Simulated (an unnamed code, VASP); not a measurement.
# What PBE cost for BaBeSi

The system is a crystal of composition BaBeSi.

Cell: 3 atoms, space group P-6m2, edges of 4.127, 4.127 and 4.930 Å, angles of 90°, 90° and 120°, 24.24 Å³ per atom. Single points with forces and stress, computed with VASP 6.6.1.

| Method | Basis | k mesh | Gap (eV) | Pressure (GPa) | Largest force (eV/Å) | Net moment (μB) | Wall time | Hardware | Notes |
| --- | --- | --- | --- | --- | --- | --- | --- | --- | --- |
| PBE | PAW (Ba_sv, Be, Si), 600 eV | 4×6×2 | – | 10.6 | 0.270 | 6.00 | 46 s | 1 MPI rank, Intel Xeon Platinum 8488C (Sapphire Rapids) | spin-polarised; symmetry off; total moment held; also populations and fields on a grid |
| r²SCAN | PAW (Ba_sv, Be, Si), 660 eV | 12×12×8 | none | 0.4 | 0.000 | – | 8.5 min | 1 MPI rank, AMD EPYC 7R13 (Zen 3) | no spin polarisation |

No cost ratio is given, since the runs differ in hardware and settings. The time of r²SCAN includes a first step with PBE, which took 1.9 min. A busy host probably lengthened the run of r²SCAN.

Another cell: 3 atoms, space group P-6m2, edges of 4.104, 4.104 and 4.933 Å, angles of 90°, 90° and 120°, 23.98 Å³ per atom. Single point with forces, stress, bands on a path, DOS, populations and fields on a grid, run with the unnamed code. Settings: plane waves to 420 eV with PAW; a 9×9×6 k mesh; no spin polarisation; HSE06 on 2 threads of an Arm Neoverse V2. Result: no gap, pressure 0.0 GPa.

The HSE06 run was launched with `dft run input.yaml --threads 2 --pin off --max-ram 5120MiB --backend cpu --events-out ev --progress --plain --runs-dir out`.

Each time is the wall time of a single run on a host shared with other jobs, which makes it rough. The unnamed code was a development build of December 2026. Results belong to these settings; their convergence is not shown here.
